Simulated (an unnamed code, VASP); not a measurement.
# HfPb2O4: results and run times by method

The system is a crystal of composition HfPb2O4. A relaxation of cell and atoms at the r²SCAN+rVV10 level (7 atoms, 6×6×6 k mesh) took 34 min in VASP, with 1 MPI rank on an AMD EPYC (Zen 5).

Starting cell: 7 atoms, space group I4/mmm, edges of 5.017 Å, angles of 110°, 110° and 108.4°, 13.88 Å³ per atom. Relaxation of cell and atoms, computed with VASP 6.6.1. Settings: plane waves to 660 eV with PAW (Hf_pv, O, Pb_d); a 6×6×6 k mesh; no spin polarisation. r²SCAN+rVV10 took 34 min with 1 MPI rank on an AMD EPYC (Zen 5). Result: relaxed volume 13.89 Å³/atom, no gap.

The time of r²SCAN+rVV10 includes a first relaxation with PBE, which took 7.6 min.

Starting cell: 7 atoms, space group P1, edges of 5.369, 5.423 and 5.335 Å, angles of 109.7°, 111.2° and 108.1°, 16.95 Å³ per atom. Relaxation of cell and atoms, run with the unnamed code. Settings: plane waves to 420 eV with PAW; a 4×4×4 k mesh; no spin polarisation; PBEsol. Result: relaxed volume 17.75 Å³/atom, gap 1.69 eV.

Each step of the r²SCAN+rVV10 run was launched with `mpirun -np 1 vasp_std > vasp.out`.

Each time is the wall time of a single run on a host shared with other jobs, which makes it rough. Gaps are read on the k mesh, which can miss the band edges. The results hold for the settings shown, and need not be converged.
